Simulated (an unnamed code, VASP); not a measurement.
Li2S at 2 levels of theory: results, times and hardware

The system is a crystal of composition Li2S. A relaxation of cell and atoms at the r²SCAN+rVV10 level (6 atoms, 12×12×4 k mesh) took 83 s in the unnamed code, on 2 threads of an Intel Xeon at 2.5 GHz (Skylake/Cascade Lake).

Starting cell: 6 atoms, space group P6_3/mmc, edges of 3.879, 3.879 and 7.050 Å, angles of 90°, 90° and 120°, 15.32 Å³ per atom. Relaxation of cell and atoms, run with the unnamed code. Settings: plane waves to 500 eV with PAW; a 12×12×4 k mesh; no spin polarisation. r²SCAN+rVV10 took 83 s on 2 threads of an Intel Xeon at 2.5 GHz (Skylake/Cascade Lake). Result: relaxed volume 15.45 Å³/atom, gap 3.51 eV.

The cell is the same as at the start above. Single point with forces and stress, run with VASP 6.6.1. Settings: plane waves to 520 eV with PAW (Li_sv, S); a 9×9×2 k mesh; no spin polarisation; PBEsol. Result: gap 2.93 eV.

The r²SCAN+rVV10 run was launched with:
    dft run input.yaml --threads 2 --pin off --max-ram 2211MiB --backend cpu --events-out ev --progress --plain --runs-dir out

Times are wall-clock times, each measured once on a host shared with other jobs, which makes it rough. The unnamed code was a development build of December 2026, and later builds may differ in speed. Gaps are read on the k mesh, which can miss the band edges. Results belong to these settings; their convergence is not shown here.
